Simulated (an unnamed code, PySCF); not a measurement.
# What CCSD(T) cost for C2H2Br2Cl2

C2H2Br2Cl2 (SMILES ClC(Br)C(Cl)Br) has 8 atoms, and is taken here as neutral and with spin multiplicity 1. A run at the CCSD(T)/def2-TZVPP level (270 basis functions) finished in 13 s in the unnamed code, on one NVIDIA H100 GPU and 2 threads of an AMD EPYC 7R13 (Zen 3).

Neighbour distances: C–Br 1.94 Å, C–Cl 1.76 Å, C–C 1.52 Å, C–H 1.09 Å. Single points, run with the unnamed code.

| Method | Basis | Energy (hartree) | Correlation energy (hartree) | HOMO–LUMO gap (eV) | Dipole (D) | Wall time | Hardware | Notes |
| --- | --- | --- | --- | --- | --- | --- | --- | --- |
| LDA | def2-TZVPP (270 functions) | −6135.38959 | – | 4.59 | – | 2.8 s | 2 threads, AMD EPYC 7R13 (Zen 3) |  |
| revPBE-D4 | def2-TZVPP (270 functions) | −6145.57441 | – | 4.73 | – | 4.3 s | 2 threads, AMD EPYC 7R13 (Zen 3) |  |
| B97M-V | def2-TZVPP (270 functions) | −6145.01272 | – | 5.44 | – | 21 s | 2 threads, AMD EPYC 7R13 (Zen 3) |  |
| r²SCAN-D4 | def2-TZVPP (270 functions) | −6146.04276 | – | 5.20 | 0.02 | 11 s | 2 threads, AMD EPYC 7R13 (Zen 3) | also forces |
| CAM-B3LYP-D4 | def2-TZVPP (270 functions) | −6146.41566 | – | 9.44 | – | 11 s | 2 threads, AMD EPYC 7R13 (Zen 3) |  |
| HSE06-D4 | def2-TZVPP (270 functions) | −6145.18620 | – | 6.21 | – | 11 s | 2 threads, AMD EPYC 7R13 (Zen 3) |  |
| PBE0-D4 | def2-TZVPP (270 functions) | −6145.19735 | – | 6.99 | – | 10 s | 2 threads, AMD EPYC 7R13 (Zen 3) |  |
| B2PLYP | def2-TZVPP (270 functions) | −6145.07867 | – | – | – | 14 s | 2 threads, AMD EPYC 7R13 (Zen 3) | 30 frozen orbitals |
| MP2 | def2-QZVPP (492 functions) | −6142.86030 | −1.97346 | – | – | 6.0 s | 1 × NVIDIA H100 + 2 threads, AMD EPYC 7R13 (Zen 3) | 30 frozen orbitals |
| RPA@PBE | def2-TZVPP (270 functions) | −6142.64989 | −1.96812 | – | – | 11 s | 2 threads, AMD EPYC 7R13 (Zen 3) | 30 frozen orbitals |
| CCSD(T) | def2-TZVPP (270 functions) | −6142.13226 | −1.37270 | – | – | 13 s | 1 × NVIDIA H100 + 2 threads, AMD EPYC 7R13 (Zen 3) | 30 frozen orbitals |

At the same numerical settings on the same kind of machine, PBE0-D4/def2-TZVPP took about 3.6 times as long as LDA/def2-TZVPP, B2PLYP/def2-TZVPP about 5.1 times and RPA@PBE/def2-TZVPP about 4.0 times. No ratio to LDA/def2-TZVPP is drawn for r²SCAN-D4/def2-TZVPP, MP2/def2-QZVPP or CCSD(T)/def2-TZVPP, since the runs differ in hardware or settings.

Another geometry was used too. Neighbour distances: C–Br 1.97 Å, C–Cl 1.77 Å, C–C 1.52 Å, C–H 1.08 Å. Single points, run with PySCF 2.14.0. Settings: density fitting. Hardware for each run: 4 threads of an Arm Neoverse V2.

| Method | Basis | Energy (hartree) | Correlation energy (hartree) | HOMO–LUMO gap (eV) | Dipole (D) | Notes |
| --- | --- | --- | --- | --- | --- | --- |
| PBE-D4 | def2-TZVPP (270 functions) | −6144.94503 | – | 4.66 | 1.38 |  |
| r²SCAN-D4 | def2-TZVPP (270 functions) | −6146.04444 | – | 5.13 | 1.48 |  |
| ωB97M-V | def2-TZVPP (270 functions) | −6145.81654 | – | 11.31 | 1.48 |  |
| B2PLYP | def2-TZVPP (270 functions) | −6145.08006 | – | – | – | 30 frozen orbitals |
| MP2 | cc-pVTZ (242 functions) | −6142.03886 | −1.17217 | – | – | 30 frozen orbitals |

The CCSD(T)/def2-TZVPP run was launched with `dft run in.yaml --threads 2 --pin off --events-out ev --progress --plain --max-ram 22528MiB --backend cuda --devices 0, --max-vram 18GiB`.

Times are wall-clock times, each measured once on a shared host, where other jobs can slow it. Other jobs may have used the GPU too. The unnamed code was a development build of December 2026, and later builds may differ in speed. Unless noted, its times include a search for a lower state from other starts. The results hold for the settings shown, and need not be converged.
